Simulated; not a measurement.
What PBE and CCSD(T) cost for C8Bi

C8Bi has 9 atoms, and is taken here with a charge of +1 and with spin multiplicity 1. A run at the CCSD(T)/def2-SVP level (138 basis functions) took 60 s, on 4 threads of an Arm Neoverse V2, building on an earlier run. Every run below took under five minutes.

Neighbour distances: C–Bi 2.12 to 2.33 Å, C–C 1.25 to 1.52 Å. Single points, computed with an electronic-structure code. Settings: no search from other starts; core potential; started from an earlier run. Hardware for each run: 4 threads of an Arm Neoverse V2.

Method      Basis                      Energy (hartree)  Correlation energy (hartree)  HOMO–LUMO gap (eV)  Wall time  Notes
BLYP-D4     def2-TZVP (298 functions)  −518.88546        –                             0.71                3.9 s
PBE-D4      def2-TZVP (298 functions)  −518.62585        –                             0.73                4.3 s      also forces
r²SCAN-D4   def2-TZVP (298 functions)  −518.87220        –                             0.85                8.5 s
PBE0-D4     def2-TZVP (298 functions)  −518.56303        –                             2.02                9.0 s
r²SCANh-D4  def2-TZVP (298 functions)  −518.81686        –                             1.34                10 s
B2PLYP      def2-TZVP (298 functions)  −518.46245        –                             –                   12 s       12 frozen orbitals
MP2         def2-TZVP (298 functions)  −517.53464        −1.63609                      –                   24 s       12 frozen orbitals
CCSD(T)     def2-SVP (138 functions)   −516.75492        −1.21274                      –                   60 s       12 frozen orbitals

No ratio to PBE-D4/def2-TZVP is drawn for the higher levels, since the runs differ in settings.

The CCSD(T)/def2-SVP run was launched with:
    dft run in.yaml --threads 4 --pin off --events-out ev --progress --plain --max-ram 4787MiB

Times are wall-clock times, each measured once on a host shared with other jobs, which makes it rough. The program was a development build of December 2026, and later builds may differ in speed. The results hold for the settings shown, and need not be converged.
